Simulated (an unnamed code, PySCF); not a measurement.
# What PBE cost for C4H4BFO

C4H4BFO (SMILES FBc1ccco1) has 11 atoms, and is taken here as neutral and with spin multiplicity 1.

Neighbour distances include: B–F 1.32 Å, C–O 1.33 to 1.37 Å, C–C 1.37 to 1.42 Å, B–C 1.53 Å. NMR calculations, computed with PySCF 2.14.0 (with in-house routines). Settings: pcSseg-1 (139 functions); density fitting. Each run used 1 thread of an Arm Neoverse V1.

| Method | Mean C shielding (ppm) | Mean H shielding (ppm) | HOMO–LUMO gap (eV) | Wall time |
| --- | --- | --- | --- | --- |
| BP86 | 38.7 | 24.54 | 3.90 | 17 s |
| PBE | 39.1 | 24.46 | 3.88 | 17 s |
| B3LYP | 35.0 | 24.69 | 5.33 | 11 s |
| LC-ωPBE | 40.8 | 24.45 | 10.42 | 22 s |
| ωB97X-D | 40.3 | 24.59 | 9.27 | 14 s |

At the same numerical settings on the same kind of machine, B3LYP took about 0.64 times as long as PBE. A ratio under one can come from fewer iterations or a quieter host.

Another geometry was used too. Neighbour distances include: C–O 1.34 to 1.38 Å, B–F 1.33 Å, C–C 1.37 to 1.42 Å, B–C 1.53 Å. Single points, run with the unnamed code. Each run used 2 threads of an Intel Xeon at 2.7 GHz.

| Method | Basis | Energy (hartree) | Correlation energy (hartree) | Notes |
| --- | --- | --- | --- | --- |
| MP2 | def2-TZVPP (273 functions) | −354.16261 | −1.20113 | 7 frozen orbitals |
| CCSD(T) | def2-SVP (118 functions) | −353.58078 | −1.03150 | 7 frozen orbitals |

Another geometry was used too. Neighbour distances include: C–O 1.33 to 1.36 Å, B–F 1.32 Å, C–C 1.37 to 1.40 Å, B–C 1.53 Å. Single point, run with the unnamed code. Settings: def2-SVP (118 functions); no search from other starts; r²SCAN-D4. Result: energy −354.33155 hartree.

The CCSD(T)/def2-SVP run was launched with `dft run input.yaml --threads 2 --pin off --max-ram 4350MiB --events-out events.jsonl --progress --plain --runs-dir runs`.

Each time is the wall time of a single run on a host shared with other jobs, which makes it rough. The unnamed code was a development build of December 2026. Results belong to these settings; their convergence is not shown here.
